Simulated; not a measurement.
# What PBE and CCSD(T) cost for MgAsH2

MgAsH2 has 4 atoms, and is taken here as neutral and with spin multiplicity 6, which need not be its ground state. A run at the CCSD(T)/def2-QZVPP level (212 basis functions) finished in 14 min, on 1 thread of an Arm Neoverse V2.

Neighbour distances: Mg–As 2.97 Å, As–H 1.54 Å, Mg–H 1.79 Å. Single points, computed with an electronic-structure code.

| Method | Basis | Energy (hartree) | Correlation energy (hartree) | Wall time | Hardware | Notes |
| --- | --- | --- | --- | --- | --- | --- |
| BLYP | def2-QZVPP (212 functions) | −2436.95902 | – | 37 s | 1 thread, Arm Neoverse V2 | unrestricted |
| PBE | def2-QZVPP (212 functions) | −2436.45355 | – | 39 s | 1 thread, Arm Neoverse V2 | unrestricted |
| B97M-V | def2-QZVPP (212 functions) | −2436.44344 | – | 2.9 min | 1 thread, Arm Neoverse V2 | unrestricted |
| r²SCAN | def2-QZVPP (212 functions) | −2436.88541 | – | 55 s | 1 thread, Arm Neoverse V2 | unrestricted |
| HF | def2-QZVPP (212 functions) | −2434.81145 | – | 37 s | 1 thread, Arm Neoverse V2 | unrestricted |
| B3LYP | def2-QZVPP (212 functions) | −2436.97428 | – | 34 s | 1 thread, Arm Neoverse V2 | unrestricted |
| PBE0 | def2-QZVPP (212 functions) | −2436.53979 | – | 31 s | 1 thread, Arm Neoverse V2 | unrestricted |
| ωB97M-V | def2-QZVPP (212 functions) | −2436.74894 | – | 3.0 min | 1 thread, Arm Neoverse V2 | unrestricted |
| B2PLYP | def2-QZVPP (212 functions) | −2436.37858 | – | 66 s | 1 thread, Arm Neoverse V2 | 19 frozen orbitals; unrestricted |
| CCSD(T) | def2-TZVPP (108 functions) | −2434.89245 | −0.14228 | 5.5 s | 1 × NVIDIA H100 + 2 threads, AMD EPYC 7R13 (Zen 3) | 19 frozen orbitals; restricted open-shell |
| CCSD(T) | def2-QZVPP (212 functions) | −2434.95624 | −0.15126 | 14 min | 1 thread, Arm Neoverse V2 | 19 frozen orbitals; restricted open-shell |

No ratio to PBE/def2-QZVPP is drawn for the higher levels, because of different hardware or settings or searches for a lower state.

The CCSD(T)/def2-QZVPP run was launched with `dft run in.yaml --threads 1 --pin off --events-out ev --progress --plain --max-ram 2393MiB`.

Times are wall-clock times, each measured once on a shared host, where other jobs can slow it. Other jobs may have used the GPU too. The program was a development build of December 2026, and later builds may differ in speed. Unless noted, its times include a search for a lower state from other starts. The results hold for the settings shown, and need not be converged.
